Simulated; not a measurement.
# The cost of calculations on GeSiH2F3

GeSiH2F3 (SMILES [F][GeH][SiH](F)F) has 7 atoms, and is taken here as neutral and with spin multiplicity 2. A run at the CCSD(T)/def2-SVP level (102 basis functions) took 20 s, on 2 threads of an Intel Xeon 6975P-C (Granite Rapids). Every run below took under a minute.

Neighbour distances include: Ge–Si 2.39 Å, Ge–F 1.75 Å, Si–F 1.61 to 1.62 Å, Ge–H 1.55 Å. Single points, run with an electronic-structure code. Settings: unrestricted. Each run used 2 threads of an Intel Xeon 6975P-C (Granite Rapids).
- PBE0 (def2-TZVPD, 235 functions; also forces): 7.5 s; energy −2666.83834 hartree, dipole 1.40 D
- MP2 (def2-TZVPP, 211 functions; 17 frozen orbitals): 4.5 s; energy −2665.16764 hartree, correlation energy −1.09254 hartree
- CCSD(T) (def2-SVP, 102 functions; 17 frozen orbitals): 20 s; energy −2664.19322 hartree, correlation energy −0.88793 hartree

No ratio to PBE0/def2-TZVPD is drawn for MP2/def2-TZVPP or CCSD(T)/def2-SVP, since the runs differ in settings.

Another geometry was used too. Neighbour distances include: Ge–Si 2.42 Å, Ge–F 1.81 Å, Si–F 1.60 Å, Ge–H 1.60 Å. Single point, run with an electronic-structure code. Settings: def2-SVP (102 functions); unrestricted; no search from other starts. r²SCAN-D4 took 1.8 s on 2 threads of an Intel Xeon 6975P-C (Granite Rapids). Result: energy −2666.58256 hartree.

The CCSD(T)/def2-SVP run was launched with `dft run input.yaml --threads 2 --pin off --max-ram 4350MiB --events-out events.jsonl --progress --plain --runs-dir runs`.

Each time is the wall time of a single run on a host shared with other jobs, which makes it rough. The times of the program are those of a development build of December 2026. Unless noted, its times include a search for a lower state from other starts. The results hold for the settings shown, and need not be converged.
